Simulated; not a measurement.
# Timings for C3H8ClPSi2: r²SCAN, CCSD(T) and more

C3H8ClPSi2 (SMILES C#CC[Si]([SiH3])(P)Cl) has 15 atoms, and is taken here as neutral and with spin multiplicity 1. A run at the CCSD(T)/def2-SVP level (154 basis functions) took 8.1 s, on 4 threads of an Intel Xeon 6975P-C (Granite Rapids).

Neighbour distances include: Si–Cl 2.09 Å, Si–P 2.26 Å, Si–Si 2.34 Å, Si–C 1.90 Å. Single points, run with an electronic-structure code. Each run used 4 threads of an Intel Xeon 6975P-C (Granite Rapids).

| Method | Basis | Energy (hartree) | Correlation energy (hartree) | Wall time | Notes |
| --- | --- | --- | --- | --- | --- |
| MP2 | def2-TZVPP (373 functions) | −1497.51663 | −1.06420 | 7.2 s | 23 frozen orbitals |
| CCSD(T) | def2-SVP (154 functions) | −1496.79660 | −0.95732 | 8.1 s | 23 frozen orbitals |

No ratio is drawn from the two times, since the runs differ in settings.

Another geometry was used too. Neighbour distances include: Si–Cl 2.06 Å, Si–P 2.26 Å, Si–Si 2.35 Å, Si–C 1.93 Å. Single point, computed with an electronic-structure code. Settings: def2-SVP (154 functions); no search from other starts. r²SCAN-D4 took 1.1 s on 4 threads of an Intel Xeon 6975P-C (Granite Rapids). Result: energy −1498.96029 hartree.

The CCSD(T)/def2-SVP run was launched with `dft run input.yaml --threads 4 --pin off --max-ram 7830MiB --events-out events.jsonl --progress --plain --runs-dir runs`.

Times are wall-clock times, each measured once on a shared host, where other jobs can slow it. The times of the program are those of a development build of December 2026. Unless noted, its times include a search for a lower state from other starts. Results belong to these settings; their convergence is not shown here.
